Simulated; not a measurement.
# How long does r²SCAN take for Mg2SnN2?

The system is a crystal of composition Mg2SnN2. A run at the r²SCAN level (5 atoms, 14×14×14 k mesh) needed 42 s, on 1 thread of an Intel Xeon at 2.7 GHz. Every run below took under five minutes.

Cell: 5 atoms, space group I4/mmm, edges of 7.080 Å, angles of 154.4°, 154.4° and 36.5°, 13.25 Å³ per atom. Single points with forces and stress, run with an electronic-structure code. Settings: a 14×14×14 k mesh; no spin polarisation. Hardware for each run: 1 thread of an Intel Xeon at 2.7 GHz.

| Method | Basis | Gap (eV) | Pressure (GPa) | Largest force (eV/Å) | Wall time | Notes |
| --- | --- | --- | --- | --- | --- | --- |
| PBE | PAW, 420 eV | none | 0.0 | 0.002 | 1.7 min | also bands on a path, DOS, Bader charges, populations and fields on a grid |
| r²SCAN | PAW, 500 eV | none | −3.6 | 0.136 | 42 s |  |

No ratio is drawn from the two times, since the runs differ in settings.

The r²SCAN run was launched with `dft run input.yaml --threads 1 --pin off --max-ram 2560MiB --backend cpu --events-out ev --progress --plain --runs-dir out`.

Each time is the wall time of a single run on a host shared with other jobs, which makes it rough. The times of the program are those of a development build of December 2026. Results belong to these settings; their convergence is not shown here.
